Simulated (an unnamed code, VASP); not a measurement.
PbGe3Se4: results and run times by method

The system is a crystal of composition PbGe3Se4. A relaxation of cell and atoms at the r²SCAN+rVV10 level (8 atoms, 6×6×4 k mesh) took 3.2 min in the unnamed code, on 4 threads of an Arm Neoverse V1.

Starting cell: 8 atoms, space group C2/m, edges of 6.962, 6.962 and 7.061 Å, angles of 100.3°, 100.3° and 33.5°, 23.21 Å³ per atom. Relaxation of cell and atoms, run with the unnamed code. Settings: plane waves to 500 eV with PAW; a 6×6×4 k mesh; no spin polarisation. r²SCAN+rVV10 took 3.2 min on 4 threads of an Arm Neoverse V1. Result: relaxed volume 23.81 Å³/atom, gap 0.03 eV.

The cell is the same as at the start above. Single point with forces and stress, computed with VASP 6.6.1. Settings: plane waves to 500 eV with PAW (Ge_d, Pb_d, Se); a 6×6×4 k mesh; no spin polarisation; PBEsol. Result: no gap, pressure 0.0 GPa, largest force 0.008 eV/Å.

The r²SCAN+rVV10 run was launched with:
    dft run input.yaml --threads 4 --pin off --max-ram 4608MiB --backend cpu --events-out ev --progress --plain --runs-dir out

Times are wall-clock times, each measured once on a shared host, where other jobs can slow it. The unnamed code was a development build of December 2026, and later builds may differ in speed. Gaps are read on the k mesh, which can miss the band edges. The results hold for the settings shown, and need not be converged.
